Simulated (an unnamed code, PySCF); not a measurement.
What r²SCAN cost for C3H8ClNSi2

C3H8ClNSi2 (SMILES C=C(C=N)[SiH2][SiH2]Cl) has 15 atoms, and is taken here as neutral and with spin multiplicity 1. An NMR calculation at the PBE0/pcSseg-1 level (180 basis functions) finished in PySCF.

Neighbour distances include: Si–Cl 2.04 Å, Si–Si 2.31 Å, Si–C 1.90 Å, C–N 1.26 Å. Single points, run with the unnamed code. Each one ran with 2 threads of an Intel Xeon at 2.7 GHz.

Method     Basis                     Energy (hartree)  HOMO–LUMO gap (eV)  Wall time  Notes
r²SCAN-D4  def2-SVP (150 functions)  −1212.44110       3.99                3.9 s      no search from other starts
HF         STO-3G (55 functions)     −1196.40331       –                   0.73 s

No ratio is drawn from the two times, since the runs differ in settings.

Another geometry was used too. Neighbour distances include: Si–Cl 2.03 Å, Si–Si 2.32 Å, Si–C 1.90 Å, C–N 1.26 Å. NMR calculation with field gradients, run with PySCF 2.14.0 (with in-house routines). Settings: pcSseg-1 (180 functions); density fitting; PBE0. Result: mean C shielding 30.9 ppm, mean H shielding 25.28 ppm, HOMO–LUMO gap 5.91 eV.

The r²SCAN-D4/def2-SVP run was launched with:
    dft run input.yaml --threads 2 --pin off --max-ram 5220MiB --events-out events.jsonl --progress --plain --runs-dir runs

Times are wall-clock times, each measured once on a host shared with other jobs, which makes it rough. The times of the unnamed code are those of a development build of December 2026. Unless noted, its times include a search for a lower state from other starts. The results hold for the settings shown, and need not be converged.
